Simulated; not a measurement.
# The cost of calculations on AlSiH3O4Cl2

AlSiH3O4Cl2 has 11 atoms, and is taken here with a charge of +1 and with spin multiplicity 2. A run at the CAM-B3LYP-D4/cc-pVTZ level (298 basis functions) took 53 s, on 4 threads of an Arm Neoverse V2. Every run below took under five minutes.

Neighbour distances include: Al–Cl 2.09 Å, Al–Si 2.57 Å, Si–O 1.60 to 1.72 Å, Al–O 1.76 to 1.95 Å. Single points with forces, run with an electronic-structure code.

| Method | Basis | Energy (hartree) | Wall time | Hardware | Notes |
| --- | --- | --- | --- | --- | --- |
| BLYP | aug-cc-pVTZ (453 functions) | −1755.23188 | 1.9 min | 8 threads, AMD EPYC | unrestricted |
| PBE-D3(BJ)-ATM | def2-TZVPD (365 functions) | −1754.31865 | 71 s | 8 threads, AMD EPYC | unrestricted |
| CAM-B3LYP-D4 | cc-pVTZ (298 functions) | −1755.21022 | 53 s | 4 threads, Arm Neoverse V2 | restricted open-shell; density fitting |

No ratio to PBE-D3(BJ)-ATM/def2-TZVPD is drawn for CAM-B3LYP-D4/cc-pVTZ, since the runs differ in hardware and settings.

The CAM-B3LYP-D4/cc-pVTZ run was launched with `dft run in.yaml --threads 4 --pin off --events-out ev --progress --plain --max-ram 11315MiB`.

Each time is the wall time of a single run on a shared host, where other jobs can slow it. The program was a development build of December 2026, and later builds may differ in speed. Unless noted, its times include a search for a lower state from other starts. Results belong to these settings; their convergence is not shown here.
